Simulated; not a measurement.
# C2H6FGa: results and run times by method

C2H6FGa has 10 atoms, and is taken here with a charge of −1 and with spin multiplicity 2. A run at the PBE0/def2-TZVPD level (222 basis functions) finished in 28 s, on 2 threads of an Intel Xeon at 2.5 GHz (Skylake/Cascade Lake). Every run below took under a minute.

Neighbour distances: Ga–F 1.80 Å, Ga–C 1.96 Å, C–H 1.10 Å. Single point, run with an electronic-structure code. Settings: def2-TZVPD (222 functions); unrestricted; no search from other starts. PBE0 took 28 s on 2 threads of an Intel Xeon at 2.5 GHz (Skylake/Cascade Lake). Result: energy −2104.18154 hartree.

Another geometry was used too. Neighbour distances: Ga–F 1.78 Å, Ga–C 1.97 Å, C–H 1.10 Å. Single point, computed with an electronic-structure code. Settings: STO-3G (39 functions); unrestricted; no search from other starts. HF took 0.30 s on 4 threads of an Arm Neoverse V1. Result: energy −2077.07960 hartree.

⟨S²⟩ of the unrestricted determinant reaches 1.46, against 0.75 for a pure spin state.

The PBE0/def2-TZVPD run was launched with `dft run input.yaml --threads 2 --pin off --max-ram 4350MiB --events-out events.jsonl --progress --plain --runs-dir runs`.

Each time is the wall time of a single run on a host shared with other jobs, which makes it rough. The times of the program are those of a development build of December 2026. The results hold for the settings shown, and need not be converged.
